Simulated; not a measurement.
# The cost of calculations on Hf31SiO63

The system is a supercell of composition Hf31SiO63. A run at the HSE06 level (95 atoms, 1×1×1 k mesh) finished in 16 s, on one NVIDIA H100 GPU and 4 threads of an AMD EPYC 7R13 (Zen 3).

Cell: 95 atoms, edges of 10.323, 10.425 and 10.705 Å, angles of 90°, 99.7° and 90°, 11.96 Å³ per atom. Single points with forces, run with an electronic-structure code. Settings: no spin polarisation. Hardware for each run: one NVIDIA H100 GPU and 4 threads of an AMD EPYC 7R13 (Zen 3).

| Method | Basis | k mesh | Gap (eV) | Largest force (eV/Å) | Wall time |
| --- | --- | --- | --- | --- | --- |
| PBE | PAW (an earlier set), 420 eV | 1×1×1 shifted | 1.85 | 0.047 | 6.4 s |
| r²SCAN | PAW (an earlier set), 500 eV | 1×1×1 | 2.17 | 0.571 | 2.6 s |
| HSE06 | PAW (an earlier set), 420 eV | 1×1×1 | 2.78 | 0.618 | 16 s |

No ratio to PBE is drawn for r²SCAN or HSE06, since the runs differ in settings.

Each time is the wall time of a single run on a shared host, where other jobs can slow it. Other jobs may have used the GPU too. The program was a development build of December 2026, and later builds may differ in speed. Gaps lie between the cell's highest filled and lowest empty level on the k mesh. Results belong to these settings; their convergence is not shown here.
